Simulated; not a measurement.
# How long does r²SCAN take for CHBeFO?

CHBeFO (SMILES F[C]1=[O+][BeH-]1) has 5 atoms, and is taken here as neutral and with spin multiplicity 1. A run at the r²SCAN-D4/def2-SVP level (56 basis functions) finished in 1.0 s, on 1 thread of an Arm Neoverse V2. Every run below took under ten seconds.

Neighbour distances include: C–F 1.34 Å, C–O 1.24 Å, Be–O 1.67 Å, Be–C 1.65 Å. Single points, run with an electronic-structure code. Hardware for each run: 1 thread of an Arm Neoverse V2.
- r²SCAN-D4 (def2-SVP, 56 functions; no search from other starts): 1.0 s; energy −228.20444 hartree
- HF (STO-3G, 21 functions): 0.10 s; energy −224.30635 hartree

No cost ratio is given, since the runs differ in settings.

The r²SCAN-D4/def2-SVP run was launched with `dft run input.yaml --threads 1 --pin off --max-ram 2610MiB --events-out events.jsonl --progress --plain --runs-dir runs`.

Each time is the wall time of a single run on a shared host, where other jobs can slow it. The program was a development build of December 2026, and later builds may differ in speed. Unless noted, its times include a search for a lower state from other starts. The results hold for the settings shown, and need not be converged.
